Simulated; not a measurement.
# SiH2SOF: results and run times by method

SiH2SOF (SMILES O[SiH](F)[S-]) has 6 atoms, and is taken here with a charge of −1 and with spin multiplicity 1. A run at the CCSD(T)/def2-SVPD level (113 basis functions) finished in 9.6 s, on 2 threads of an Arm Neoverse V1.

Neighbour distances include: Si–S 2.03 Å, Si–F 1.67 Å, Si–O 1.70 Å, Si–H 1.50 Å. Single points, run with an electronic-structure code. Hardware for each run: 2 threads of an Arm Neoverse V1.

| Method | Basis | Energy (hartree) | Correlation energy (hartree) | HOMO–LUMO gap (eV) | Wall time | Notes |
| --- | --- | --- | --- | --- | --- | --- |
| PBE0 | def2-TZVPD (187 functions) | −863.84932 | – | 5.28 | 4.8 s | also forces |
| MP2 | def2-TZVPPD (213 functions) | −863.04786 | −0.80273 | – | 4.2 s | 12 frozen orbitals |
| CCSD(T) | def2-SVPD (113 functions) | −862.48102 | −0.68619 | – | 9.6 s | 12 frozen orbitals |

No ratio to PBE0/def2-TZVPD is drawn for MP2/def2-TZVPPD or CCSD(T)/def2-SVPD, since the runs differ in settings.

Another geometry was used too. Neighbour distances include: Si–S 2.03 Å, Si–F 1.65 Å, Si–O 1.66 Å, Si–H 1.46 Å. Single point, run with an electronic-structure code. Settings: def2-SVPD (113 functions); no search from other starts. r²SCAN-D4 took 2.0 s on 2 threads of an Arm Neoverse V1. Result: energy −863.71326 hartree.

The CCSD(T)/def2-SVPD run was launched with `dft run input.yaml --threads 2 --pin off --max-ram 4350MiB --events-out events.jsonl --progress --plain --runs-dir runs`.

Each time is the wall time of a single run on a host shared with other jobs, which makes it rough. The program was a development build of December 2026, and later builds may differ in speed. Unless noted, its times include a search for a lower state from other starts. The results hold for the settings shown, and need not be converged.
